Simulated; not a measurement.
# Timings for MgSiH2O: r²SCAN and PBE0

MgSiH2O (SMILES [MgH][O][SiH]) has 5 atoms, and is taken here as neutral and with spin multiplicity 3, which need not be its ground state. A run at the PBE0/def2-TZVPD level (136 basis functions) needed 5.1 s, on 1 thread of an Arm Neoverse V2. Every run below took under ten seconds.

Neighbour distances: Si–O 1.65 Å, Mg–O 1.82 Å, Si–H 1.56 Å, Mg–H 1.68 Å. Single point, computed with an electronic-structure code. Settings: def2-TZVPD (136 functions); unrestricted. PBE0 took 5.1 s on 1 thread of an Arm Neoverse V2. Result: energy −565.68638 hartree.

Another geometry was used too. Neighbour distances: Si–O 1.57 Å, Mg–O 1.76 Å, Si–H 1.53 Å, Mg–H 1.58 Å. Single point, run with an electronic-structure code. Settings: def2-SVP (60 functions); unrestricted; no search from other starts. r²SCAN-D4 took 2.4 s on 1 thread of an Arm Neoverse V2. Result: energy −565.63664 hartree.

The PBE0/def2-TZVPD run was launched with `dft run input.yaml --threads 1 --pin off --max-ram 2610MiB --events-out events.jsonl --progress --plain --runs-dir runs`.

Each time is the wall time of a single run on a shared host, where other jobs can slow it. The program was a development build of December 2026, and later builds may differ in speed. Unless noted, its times include a search for a lower state from other starts. The results hold for the settings shown, and need not be converged.
